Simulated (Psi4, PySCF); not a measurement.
# C2H2FO: results and run times by method

C2H2FO (SMILES C=C([O-])F) has 6 atoms, and is taken here with a charge of −1 and with spin multiplicity 1. A run at the MP2/3ZaPa-NR level (192 basis functions) finished in 5.7 s in Psi4, on 1 thread of an Intel Xeon Platinum 8488C (Sapphire Rapids).

Neighbour distances: C–F 1.51 Å, C–O 1.22 Å, C–C 1.34 Å, C–H 1.08 Å. Single points, run with Psi4 1.11.

| Method | Basis | Energy (hartree) | Correlation energy (hartree) | HOMO–LUMO gap (eV) | Wall time | Hardware | Notes |
| --- | --- | --- | --- | --- | --- | --- | --- |
| BLYP | def2-SVPD (102 functions) | −252.29495 | – | 3.65 | 13 s | 1 thread, AMD EPYC 9R45 (Zen 5) | also forces |
| B3LYP | 6-31G* (60 functions) | −252.47319 | – | 7.69 | 11 s | 1 thread, Intel Xeon Platinum 8488C (Sapphire Rapids) | also forces |
| MP2 | 3ZaPa-NR (192 functions) | −252.14348 | −0.83619 | – | 5.7 s | 1 thread, Intel Xeon Platinum 8488C (Sapphire Rapids) | 4 frozen orbitals; density fitting; density fitting for correlation |

No ratio to BLYP/def2-SVPD is drawn for B3LYP/6-31G* or MP2/3ZaPa-NR, since the runs differ in hardware and settings. The highest filled level lies above zero in at least one run, where the extra charge is then held only by the finite basis.

Neighbour distances: C–F 1.51 Å, C–O 1.22 Å, C–C 1.34 Å, C–H 1.08 Å. NMR calculations, run with PySCF 2.14.0 (with in-house routines). Settings: density fitting. Each run used 1 thread of an Arm Neoverse V2.

| Method | Basis | Mean C shielding (ppm) | Mean H shielding (ppm) | HOMO–LUMO gap (eV) | Notes |
| --- | --- | --- | --- | --- | --- |
| OPBE | IGLO-III (160 functions) | 92.4 | 30.56 | 4.28 | also field gradients and a triplet excitation |
| PBE0 | pcSseg-1 (78 functions) | 88.8 | 30.85 | 7.23 |  |

The MP2/3ZaPa-NR run was launched with `psi4 -n 1 job.inp job.out`.

Times are wall-clock times, each measured once on a host shared with other jobs, which makes it rough. Results belong to these settings; their convergence is not shown here.
